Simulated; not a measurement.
The cost of calculations on BaPt2

The system is a crystal of composition BaPt2. A relaxation of cell and atoms at the r²SCAN level (6 atoms, 8×8×8 k mesh) finished in 2.0 min, on 1 thread of an Arm Neoverse V1.

Starting cell: 6 atoms, space group Fd-3m, edges of 5.678 Å, angles of 60°, 21.57 Å³ per atom. Relaxations of cell and atoms, run with an electronic-structure code. Settings: an 8×8×8 k mesh; no spin polarisation.

Method  Basis        Relaxed volume (Å³/atom)  Gap (eV)  Wall time  Hardware
PBE     PAW, 420 eV  21.65                     none      27 s       1 thread, Intel Xeon 6975P-C (Granite Rapids)
r²SCAN  PAW, 500 eV  21.27                     none      2.0 min    1 thread, Arm Neoverse V1

No ratio is drawn from the two times, since the runs differ in hardware and settings.

The r²SCAN run was launched with:
    dft run input.yaml --threads 1 --pin off --max-ram 2560MiB --backend cpu --events-out ev --progress --plain --runs-dir out

Each time is the wall time of a single run on a host shared with other jobs, which makes it rough. The times of the program are those of a development build of December 2026. Results belong to these settings; their convergence is not shown here.
